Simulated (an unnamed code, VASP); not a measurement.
Ge32 at 2 levels of theory: results, times and hardware

The system is a slab of composition Ge32. A run at the HSE06 level (32 atoms, 2×2×1 k mesh) took 32 s in the unnamed code, on one NVIDIA GB200 GPU and 8 threads of an Arm Neoverse V2.

Cell: 32 atoms, edges of 8.026, 8.026 and 23.932 Å, angles of 90°. Single point with forces, populations and analysis of states, computed with the unnamed code. Settings: plane waves to 420 eV with PAW; a 2×2×1 k mesh; no spin polarisation. HSE06 took 32 s on one NVIDIA GB200 GPU and 8 threads of an Arm Neoverse V2. Result: gap 0.65 eV, largest force 0.163 eV/Å.

The cell is the same as above. Single point with forces and stress, run with VASP 6.6.1. Settings: plane waves to 520 eV with PAW (Ge_d); a 3×3×1 k mesh; no spin polarisation; PBEsol. Result: gap 0.25 eV, largest force 0.033 eV/Å.

The HSE06 run was launched with:
    dft run in.yaml --threads 8 --pin off --max-ram 118750MiB --runs-dir r --events-out ev --progress --plain --backend cuda --devices 0, --max-vram 170GiB

Times are wall-clock times, each measured once on a shared host, where other jobs can slow it. Other jobs may have used the GPU too. The times of the unnamed code are those of a development build of December 2026. Gaps lie between the cell's highest filled and lowest empty level on the k mesh. Results belong to these settings; their convergence is not shown here.
